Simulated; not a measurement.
# The cost of calculations on Mg11MnS11Br2

Mg11MnS11Br2 has 25 atoms, and is taken here with a charge of +1 and with spin multiplicity 5, which need not be its ground state. A run at the B2PLYP/def2-SVP level (491 basis functions) finished in 26 s, on one NVIDIA H100 GPU and 2 threads of an AMD EPYC 7R13 (Zen 3), building on an earlier run.

Neighbour distances include: Mg–Br 2.52 to 2.69 Å, Mn–S 2.41 to 2.47 Å, Mg–Mn 3.03 to 3.43 Å, Mg–S 2.32 to 3.01 Å. Single points, run with an electronic-structure code. Settings: def2-SVP (491 functions); unrestricted; no search from other starts; density fitting. Each run used one NVIDIA H100 GPU and 2 threads of an AMD EPYC 7R13 (Zen 3).

| Method | Energy (hartree) | Wall time | Notes |
| --- | --- | --- | --- |
| PBE-D4 | −12874.62815 | 35 s | started from an earlier run |
| r²SCAN-D4 | −12878.31678 | 35 s | started from an earlier run |
| CAM-B3LYP-D4 | −12879.24872 | 38 s | started from an earlier run |
| HSE06-D4 | −12875.27831 | 30 s | started from an earlier run |
| PBE0-D4 | −12875.41686 | 31 s |  |
| B2PLYP | −12874.97890 | 26 s | 89 frozen orbitals; started from an earlier run |

No ratio to PBE-D4 is drawn for the higher levels, because of different settings or a start from an earlier run. ⟨S²⟩ of the unrestricted determinant reaches 7.02, against 6.00 for a pure spin state. A busy host probably lengthened several of these runs.

The B2PLYP run was launched with `dft run in.yaml --threads 2 --pin off --events-out ev --progress --plain --max-ram 32768MiB --backend cuda --devices 0, --max-vram 18GiB`.

Each time is the wall time of a single run on a shared host, where other jobs can slow it. Other jobs may have used the GPU too. The program was a development build of December 2026, and later builds may differ in speed. The results hold for the settings shown, and need not be converged.
